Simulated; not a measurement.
# The cost of calculations on ZnIn3

The system is a crystal of composition ZnIn3. A relaxation of cell and atoms at the r²SCAN level (4 atoms, 14×14×14 k mesh) needed 13 min, on 1 thread of an Arm Neoverse V1.

Starting cell: 4 atoms, space group I4/mmm, edges of 5.796 Å, angles of 134.1°, 134.1° and 67°, 24.72 Å³ per atom. Relaxations of cell and atoms, computed with an electronic-structure code. Settings: a 14×14×14 k mesh; no spin polarisation.
- PBE (plane waves to 420 eV with PAW): 9.2 min on 1 thread of an AMD EPYC 7R43 (Zen 3); relaxed volume 24.70 Å³/atom, no gap
- r²SCAN (plane waves to 500 eV with PAW): 13 min on 1 thread of an Arm Neoverse V1; relaxed volume 23.40 Å³/atom, no gap

No cost ratio is given, since the runs differ in hardware and settings.

The r²SCAN run was launched with `dft run input.yaml --threads 1 --pin off --max-ram 3072MiB --backend cpu --events-out ev --progress --plain --runs-dir out`.

Each time is the wall time of a single run on a host shared with other jobs, which makes it rough. The times of the program are those of a development build of December 2026. The results hold for the settings shown, and need not be converged.
